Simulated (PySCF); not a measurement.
# C4H3F3O3: results and run times by method

C4H3F3O3 (SMILES O=C(O)C(F)=COC(F)F) has 13 atoms, and is taken here as neutral and with spin multiplicity 1. An NMR calculation at the PBE0/pcSseg-1 level (185 basis functions) finished in 86 s in PySCF, on 1 thread of an Intel Xeon at 2.5 GHz.

Neighbour distances include: C–F 1.34 to 1.35 Å, C–O 1.20 to 1.37 Å, C–C 1.34 to 1.48 Å, O–H 0.97 Å. NMR calculations, run with PySCF 2.14.0 (with in-house routines). Settings: pcSseg-1 (185 functions); density fitting.

| Method | Mean C shielding (ppm) | Mean H shielding (ppm) | HOMO–LUMO gap (eV) | Wall time | Hardware | Notes |
| --- | --- | --- | --- | --- | --- | --- |
| CAM-B3LYP | 38.1 | 24.77 | 8.81 | 52 s | 1 thread, Arm Neoverse N1 | also field gradients |
| PBE0 | 43.2 | 24.73 | 6.34 | 86 s | 1 thread, Intel Xeon at 2.5 GHz | also fields on a grid |

No ratio is drawn from the two times, since the runs differ in hardware and settings.

Times are wall-clock times, each measured once on a host shared with other jobs, which makes it rough. Results belong to these settings; their convergence is not shown here.
